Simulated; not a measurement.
What HF and r²SCAN cost for C3H3ClF2O

C3H3ClF2O (SMILES OCC(Cl)=C(F)F) has 10 atoms, and is taken here as neutral and with spin multiplicity 1. A run at the r²SCAN-D4/def2-SVP level (117 basis functions) finished in 1.7 s, on 2 threads of an Intel Xeon at 2.7 GHz.

Neighbour distances include: C–Cl 1.73 Å, C–F 1.32 to 1.33 Å, C–O 1.39 Å, C–C 1.33 to 1.51 Å. Single points, run with an electronic-structure code. Each one ran with 2 threads of an Intel Xeon at 2.7 GHz.

Method     Basis                     Energy (hartree)  Wall time  Notes
r²SCAN-D4  def2-SVP (117 functions)  −850.52693        1.7 s      no search from other starts
HF         STO-3G (42 functions)     −838.40060        0.28 s

No cost ratio is given, since the runs differ in settings.

The r²SCAN-D4/def2-SVP run was launched with:
    dft run input.yaml --threads 2 --pin off --max-ram 4350MiB --events-out events.jsonl --progress --plain --runs-dir runs

Each time is the wall time of a single run on a shared host, where other jobs can slow it. The program was a development build of December 2026, and later builds may differ in speed. Unless noted, its times include a search for a lower state from other starts. The results hold for the settings shown, and need not be converged.
